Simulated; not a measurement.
The cost of calculations on C2H5ClFNSi

C2H5ClFNSi (SMILES C=C[Si](N)(F)Cl) has 11 atoms, and is taken here as neutral and with spin multiplicity 1. A run at the CCSD(T)/def2-TZVPP level (278 basis functions) took 4.8 min, on 4 threads of an Arm Neoverse V2. Every run below took under ten minutes.

Neighbour distances include: Si–Cl 2.06 Å, Si–F 1.59 Å, Si–N 1.69 Å, Si–C 1.84 Å. Single points, computed with an electronic-structure code. Each run used 4 threads of an Arm Neoverse V2.

Method      Basis                       Energy (hartree)  Correlation energy (hartree)  HOMO–LUMO gap (eV)  Dipole (D)  Wall time  Notes
LDA         def2-TZVPP (278 functions)  −979.31805        –                             4.66                –           1.6 s
BLYP-D4     def2-TZVPP (278 functions)  −983.73305        –                             4.75                –           2.6 s
B97M-V      def2-TZVPP (278 functions)  −983.54885        –                             5.40                –           11 s
r²SCAN-D4   def2-TZVPP (278 functions)  −983.61105        –                             5.26                2.61        5.5 s      also forces
HSE06-D4    def2-TZVPP (278 functions)  −983.23464        –                             6.40                –           4.2 s
PBE0-D4     def2-TZVPP (278 functions)  −983.26084        –                             7.20                –           3.9 s
r²SCAN0-D4  def2-TZVPP (278 functions)  −983.57684        –                             7.54                –           6.5 s
B2PLYP      def2-TZVPP (278 functions)  −983.36865        –                             –                   –           7.5 s      14 frozen orbitals
MP2         def2-QZVPP (518 functions)  −982.45751        −1.17470                      –                   –           28 s       14 frozen orbitals
RPA@PBE     def2-TZVPP (278 functions)  −982.91663        −1.73480                      –                   –           6.5 s      14 frozen orbitals
CCSD(T)     def2-TZVPP (278 functions)  −982.42345        −1.17373                      –                   –           4.8 min    14 frozen orbitals

On like hardware and at like settings, B2PLYP/def2-TZVPP took about 4.8 times as long as LDA/def2-TZVPP, RPA@PBE/def2-TZVPP about 4.2 times and CCSD(T)/def2-TZVPP about 190 times. No ratio to LDA/def2-TZVPP is drawn for r²SCAN-D4/def2-TZVPP or MP2/def2-QZVPP, since the runs differ in settings.

The CCSD(T)/def2-TZVPP run was launched with:
    dft run in.yaml --threads 4 --pin off --events-out ev --progress --plain --max-ram 10444MiB

Each time is the wall time of a single run on a shared host, where other jobs can slow it. The times of the program are those of a development build of December 2026. Unless noted, its times include a search for a lower state from other starts. The results hold for the settings shown, and need not be converged.
